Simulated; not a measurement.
# C4H7N3OS: results and run times by method

C4H7N3OS (SMILES CCS(=O)c1nc[nH]n1) has 16 atoms, and is taken here as neutral and with spin multiplicity 1. A run at the CCSD(T)/def2-SVP level (165 basis functions) needed 3.6 min, on 2 threads of an Intel Xeon at 2.5 GHz (Skylake/Cascade Lake). Every run below took under five minutes.

Neighbour distances include: S–O 1.51 Å, C–S 1.83 to 1.86 Å, N–N 1.35 Å, C–N 1.32 to 1.36 Å. Single points, run with an electronic-structure code. Each run used 2 threads of an Intel Xeon at 2.5 GHz (Skylake/Cascade Lake).

| Method | Basis | Energy (hartree) | Correlation energy (hartree) | Wall time | Notes |
| --- | --- | --- | --- | --- | --- |
| MP2 | def2-TZVPP (388 functions) | −793.06047 | −1.68420 | 59 s | 13 frozen orbitals |
| CCSD(T) | def2-SVP (165 functions) | −792.21529 | −1.46158 | 3.6 min | 13 frozen orbitals |

No ratio is drawn from the two times, since the runs differ in settings.

Another geometry was used too. Neighbour distances include: S–O 1.46 Å, C–S 1.81 to 1.85 Å, N–N 1.34 Å, C–N 1.31 to 1.35 Å. Single point, computed with an electronic-structure code. Settings: def2-SVP (165 functions); no search from other starts. r²SCAN-D4 took 6.9 s on 2 threads of an Intel Xeon at 2.5 GHz (Skylake/Cascade Lake). Result: energy −793.57514 hartree, HOMO–LUMO gap 3.99 eV.

The CCSD(T)/def2-SVP run was launched with `dft run input.yaml --threads 2 --pin off --max-ram 5220MiB --events-out events.jsonl --progress --plain --runs-dir runs`.

Times are wall-clock times, each measured once on a shared host, where other jobs can slow it. The times of the program are those of a development build of December 2026. Unless noted, its times include a search for a lower state from other starts. The results hold for the settings shown, and need not be converged.
